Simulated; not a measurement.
# InGa3N4 at 4 levels of theory: results, times and hardware

The system is a periodic cell of composition InGa3N4. A run at the HSE06 level (16 atoms, 4×4×4 k mesh) took 5.1 min, on 8 threads of an Intel Xeon Platinum 8488C (Sapphire Rapids). Every run below took under ten minutes.

Cell: 16 atoms, space group P1, edges of 5.638, 5.657 and 6.539 Å, angles of 90.1°, 106.6° and 99.5°, 12.30 Å³ per atom. Single points with forces and stress, computed with an electronic-structure code. Settings: no spin polarisation.

| Method | Basis | k mesh | Gap (eV) | Pressure (GPa) | Largest force (eV/Å) | Wall time | Hardware | Notes |
| --- | --- | --- | --- | --- | --- | --- | --- | --- |
| PBEsol | PAW (an earlier set), 420 eV | 6×6×6 | 0.95 | 0.0 | 0.000 | 13 s | 8 threads, AMD EPYC 9R45 (Zen 5) | also bands on a path |
| r²SCAN | PAW (an earlier set), 500 eV | 6×6×6 | 1.36 | 0.4 | 0.059 | 71 s | 8 threads, Arm Neoverse V1 |  |
| HSE06 | PAW (an earlier set), 420 eV | 4×4×4 | 2.13 | −0.1 | 0.094 | 5.1 min | 8 threads, Intel Xeon Platinum 8488C (Sapphire Rapids) | also bands on a path |

No ratio to PBEsol is drawn for r²SCAN or HSE06, since the runs differ in hardware and settings.

Starting cell: 16 atoms, space group P1, edges of 5.658, 5.658 and 6.534 Å, angles of 90°, 106.8° and 99.6°, 12.33 Å³ per atom. Relaxations of cell and atoms, run with an electronic-structure code. Settings: a 4×4×4 k mesh; no spin polarisation.

| Method | Basis | Relaxed volume (Å³/atom) | Gap (eV) | Wall time | Hardware |
| --- | --- | --- | --- | --- | --- |
| PBE | PAW (an earlier set), 420 eV | 12.73 | 0.82 | 15 s | 8 threads, AMD EPYC 9R45 (Zen 5) |
| r²SCAN | PAW (an earlier set), 500 eV | 12.32 | 1.35 | 60 s | 8 threads, Intel Xeon 6975P-C (Granite Rapids) |

No cost ratio is given, since the runs differ in hardware and settings.

The HSE06 run was launched with `dft run input.yaml --threads 8 --pin off --max-ram 24576MiB --backend cpu --events-out ev --progress --plain --runs-dir out`.

Times are wall-clock times, each measured once on a shared host, where other jobs can slow it. The times of the program are those of a development build of December 2026. Gaps are read on the k mesh, which can miss the band edges. The results hold for the settings shown, and need not be converged.
